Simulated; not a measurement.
# How long does PBE0 take for AlBSiH2?

AlBSiH2 has 5 atoms, and is taken here as neutral and with spin multiplicity 1. A geometry optimisation at the PBE0-D4/def2-TZVP level (117 basis functions) took 15 s, on 2 threads of an Arm Neoverse V1. Every run below took under a minute.

Neighbour distances at the start: Al–Si 2.68 Å, B–Si 1.85 Å, Al–B 2.20 Å, B–H 1.22 to 1.29 Å. Geometry optimisation, run with an electronic-structure code. Settings: def2-TZVP (117 functions). PBE0-D4 took 15 s on 2 threads of an Arm Neoverse V1. Result: energy −557.62953 hartree, dipole 0.46 D.

Neighbour distances at the start: Al–Si 2.27 Å, B–Si 1.83 Å, Al–B 2.20 Å, B–H 1.15 to 1.19 Å. Geometry optimisation, computed with an electronic-structure code. Settings: def2-SVP (60 functions). PBE-D4 took 8.0 s on 2 threads of an Arm Neoverse V1. Result: energy −557.36729 hartree, dipole 0.47 D.

The PBE0-D4/def2-TZVP run was launched with `dft run in.yaml --threads 2 --pin off --events-out ev --progress --plain --max-ram 4352MiB`.

Each time is the wall time of a single run on a host shared with other jobs, which makes it rough. The times of the program are those of a development build of December 2026. Unless noted, its times include a search for a lower state from other starts. The results hold for the settings shown, and need not be converged.
